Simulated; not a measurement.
# Cd17Se16: results and run times by method

The system is a supercell of composition Cd17Se16. A run at the HSE06 level (33 atoms, 1×1×1 shifted k mesh) finished in 41 s, on one NVIDIA H100 GPU and 5 threads of an AMD EPYC 7R13 (Zen 3).

Cell: 33 atoms, edges of 8.604, 8.604 and 14.042 Å, angles of 90°, 90° and 120°, 27.28 Å³ per atom. Single points with forces, populations and analysis of states, computed with an electronic-structure code. Settings: a 1×1×1 shifted k mesh; no spin polarisation; symmetry off.
- r²SCAN (plane waves to 500 eV with PAW): 65 s on 5 threads of an AMD EPYC 7R13 (Zen 3); gap 1.33 eV, largest force 0.090 eV/Å
- HSE06 (plane waves to 420 eV with PAW): 41 s on one NVIDIA H100 GPU and 5 threads of an AMD EPYC 7R13 (Zen 3); largest force 0.099 eV/Å

No cost ratio is given, since the runs differ in hardware and settings. At one k point in this cell, the results of HSE06 may be off.

The HSE06 run was launched with `dft run in.yaml --threads 5 --pin off --max-ram 61750MiB --runs-dir r --events-out ev --progress --plain --backend cuda --devices 0, --max-vram 37GiB`.

Times are wall-clock times, each measured once on a host shared with other jobs, which makes it rough. Other jobs may have used the GPU too. The program was a development build of December 2026, and later builds may differ in speed. Gaps lie between the cell's highest filled and lowest empty level on the k mesh. The 1×1×1 mesh is coarse, and a denser one would cost more. Results belong to these settings; their convergence is not shown here.
